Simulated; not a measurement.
# Timings for C4H5BrN2: HF and r²SCAN

C4H5BrN2 (SMILES Cn1ccc(Br)n1) has 12 atoms, and is taken here as neutral and with spin multiplicity 1. A run at the r²SCAN-D4/def2-SVP level (141 basis functions) needed 3.0 s, on 2 threads of an Intel Xeon at 2.7 GHz. Every run below took under ten seconds.

Neighbour distances include: C–Br 1.87 Å, N–N 1.33 Å, C–N 1.32 to 1.43 Å, C–C 1.38 to 1.40 Å. Single points, run with an electronic-structure code. Each run used 2 threads of an Intel Xeon at 2.7 GHz.
- r²SCAN-D4 (def2-SVP, 141 functions; no search from other starts): 3.0 s; energy −2838.40576 hartree, HOMO–LUMO gap 5.45 eV
- HF (STO-3G, 53 functions): 2.2 s; energy −2804.64938 hartree

No cost ratio is given, since the runs differ in settings. A busy host probably lengthened the run of HF/STO-3G.

The r²SCAN-D4/def2-SVP run was launched with `dft run input.yaml --threads 2 --pin off --max-ram 5220MiB --events-out events.jsonl --progress --plain --runs-dir runs`.

Times are wall-clock times, each measured once on a shared host, where other jobs can slow it. The program was a development build of December 2026, and later builds may differ in speed. Unless noted, its times include a search for a lower state from other starts. The results hold for the settings shown, and need not be converged.
